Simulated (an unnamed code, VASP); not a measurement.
What r²SCAN cost for Au2SiO3

The system is a crystal of composition Au2SiO3. A relaxation of cell and atoms at the r²SCAN+rVV10 level (6 atoms, 12×12×2 k mesh) took 1.7 h in VASP, with 1 MPI rank on an Intel Xeon.

Starting cell: 6 atoms, space group P-3m1, edges of 2.756, 2.756 and 13.105 Å, angles of 90°, 90° and 120°, 14.37 Å³ per atom. Relaxation of cell and atoms, run with VASP 6.6.1. Settings: plane waves to 600 eV with PAW (Au, O, Si); a 12×12×2 k mesh; no spin polarisation. r²SCAN+rVV10 took 1.7 h with 1 MPI rank on an Intel Xeon. Result: relaxed volume 12.86 Å³/atom, no gap.

The time of r²SCAN+rVV10 includes a first step with PBE, which took 88 s.

Starting cell: 6 atoms, space group P-3m1, edges of 3.452, 3.452 and 8.450 Å, angles of 90°, 90° and 120°, 14.54 Å³ per atom. Relaxation of cell and atoms, computed with the unnamed code. Settings: plane waves to 420 eV with PAW; a 9×9×4 k mesh; no spin polarisation; PBEsol. Result: relaxed volume 14.37 Å³/atom, no gap.

Each step of the r²SCAN+rVV10 run was launched with:
    mpirun -np 1 vasp_std > vasp.out

Each time is the wall time of a single run on a host shared with other jobs, which makes it rough. The unnamed code was a development build of December 2026. The results hold for the settings shown, and need not be converged.
